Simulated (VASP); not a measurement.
# SrNi3 at 2 levels of theory: results, times and hardware

The system is a crystal of composition SrNi3. A run at the r²SCAN level (4 atoms, 8×8×8 k mesh) finished in 7.0 min in VASP, with 1 MPI rank on a virtual AMD Turin. Every run below took under ten minutes.

Cell: 4 atoms, space group Pm-3m, edges of 3.995 Å, angles of 90°, 15.94 Å³ per atom. Single points with populations, run with VASP 6.6.1. Settings: spin-polarised.

| Method | Basis | k mesh | Gap (eV) | Pressure (GPa) | Net moment (μB) | Wall time | Hardware | Notes |
| --- | --- | --- | --- | --- | --- | --- | --- | --- |
| PBE | PAW (Ni, Sr_sv), 600 eV | 12×12×12 | none | 0.4 | 1.01 | 3.1 min | 1 MPI rank, AMD EPYC (Zen 5) |  |
| r²SCAN | PAW (Ni, Sr_sv), 520 eV | 8×8×8 | none | −2.2 | 1.08 | 7.0 min | 1 MPI rank, virtual AMD Turin | also fields on a grid |

No ratio is drawn from the two times, since the runs differ in hardware and settings. The time of r²SCAN includes a first step with PBE, which took 81 s. A busy host probably lengthened the run of r²SCAN.

Each step of the r²SCAN run was launched with `mpirun -np 1 vasp_std > vasp.out`.

Each time is the wall time of a single run on a host shared with other jobs, which makes it rough. Results belong to these settings; their convergence is not shown here.
